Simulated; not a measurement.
ScO2: results and run times by method

ScO2 (SMILES [O][Sc]=[O]) has 3 atoms, and is taken here as neutral and with spin multiplicity 2. A run at the PBE0-D4/def2-SVP level (59 basis functions) needed 5.6 s, on 2 threads of an Intel Xeon at 2.5 GHz (Skylake/Cascade Lake). Every run below took under a minute.

Neighbour distances: Sc–O 1.76 Å. Single points, run with an electronic-structure code. Settings: unrestricted. Hardware for each run: 2 threads of an Intel Xeon at 2.5 GHz (Skylake/Cascade Lake).

Method     Basis                    Energy (hartree)  Wall time  Notes
LDA        def2-TZVPP               −908.22925        13 s
PBE-D4     def2-TZVPP               −910.86222        21 s
r²SCAN-D4  def2-TZVPP               −911.11900        42 s
B3LYP-D4   def2-TZVPP               −911.23242        11 s
PBE0-D4    def2-SVP (59 functions)  −910.57254        5.6 s
ωB97M-V    def2-TZVPP               −911.11309        55 s
B2PLYP     def2-TZVPP               −910.96025        36 s       7 frozen orbitals

No ratio to PBE-D4/def2-TZVPP is drawn for the higher levels, because of different settings or searches for a lower state.

The PBE0-D4/def2-SVP run was launched with:
    dft run input.yaml --threads 2 --pin off --max-ram 5120MiB --backend cpu --events-out ev --progress --plain --runs-dir out

Each time is the wall time of a single run on a shared host, where other jobs can slow it. The times of the program are those of a development build of December 2026. Unless noted, its times include a search for a lower state from other starts. The results hold for the settings shown, and need not be converged.
